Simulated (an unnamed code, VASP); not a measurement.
BaZrO3: results and run times by method

The system is a crystal of composition BaZrO3. A run at the G₀W₀@PBE level (5 atoms, 4×4×4 k mesh) finished in 8.2 s in the unnamed code, on one NVIDIA H100 GPU and 2 threads of an AMD EPYC 7R13 (Zen 3).

Cell: 5 atoms, space group Pm-3m, edges of 4.191 Å, angles of 90°, 14.73 Å³ per atom. Single points, computed with the unnamed code. Settings: a 4×4×4 k mesh; no spin polarisation.

Method      Basis        Gap (eV)  Pressure (GPa)  Wall time  Hardware                                            Notes
PBE         PAW, 420 eV  3.23      4.1             0.90 s     2 threads, Arm Neoverse V1                          also forces and stress
r²SCAN      PAW, 500 eV  3.75      1.7             5.3 s      2 threads, AMD EPYC (Zen 3)                         also forces and stress
HSE06       PAW, 420 eV  4.71      0.1             18 s       1 × NVIDIA H100 + 2 threads, AMD EPYC 7R13 (Zen 3)  also forces, stress and bands on a path
PBE0        PAW, 420 eV  5.47      0.1             15 s       1 × NVIDIA H100 + 2 threads, AMD EPYC 7R13 (Zen 3)  also forces, stress and bands on a path
G₀W₀@HSE06  PAW, 420 eV  5.16      –               20 s       1 × NVIDIA H100 + 2 threads, AMD EPYC 7R13 (Zen 3)  167 empty bands; screening to 100 eV; contour deformation
G₀W₀@PBE    PAW, 420 eV  4.69      –               8.2 s      1 × NVIDIA H100 + 2 threads, AMD EPYC 7R13 (Zen 3)  370 empty bands; screening to 170 eV; contour deformation

No ratio to PBE is drawn for the higher levels, since the runs differ in hardware and settings. From PBE to HSE06 the gap goes from 3.23 to 4.71 eV. The 5.16 eV of G₀W₀@HSE06 is a quasiparticle gap; its starting point has 4.71 eV.

The starting cell is the same as above. Relaxations of cell and atoms, run with VASP 6.6.1. Settings: plane waves to 600 eV with PAW (Ba_sv, O, Zr_sv); a 6×6×6 k mesh; no spin polarisation. Each run used 1 MPI rank on an Intel Xeon Platinum 8259CL (Cascade Lake).

Method      Relaxed volume (Å³/atom)  Gap (eV)
PBE-D3(BJ)  14.93                     3.16
r²SCAN      14.95                     3.67

From PBE-D3(BJ) to r²SCAN the gap goes from 3.16 to 3.67 eV. r²SCAN includes a first step with PBE.

Each step of the r²SCAN (VASP) run was launched with:
    mpirun -np 1 vasp_std > vasp.out

Times are wall-clock times, each measured once on a host shared with other jobs, which makes it rough. Other jobs may have used the GPU too. The unnamed code was a development build of December 2026, and later builds may differ in speed. Gaps are read on the k mesh, which can miss the band edges. Results belong to these settings; their convergence is not shown here.
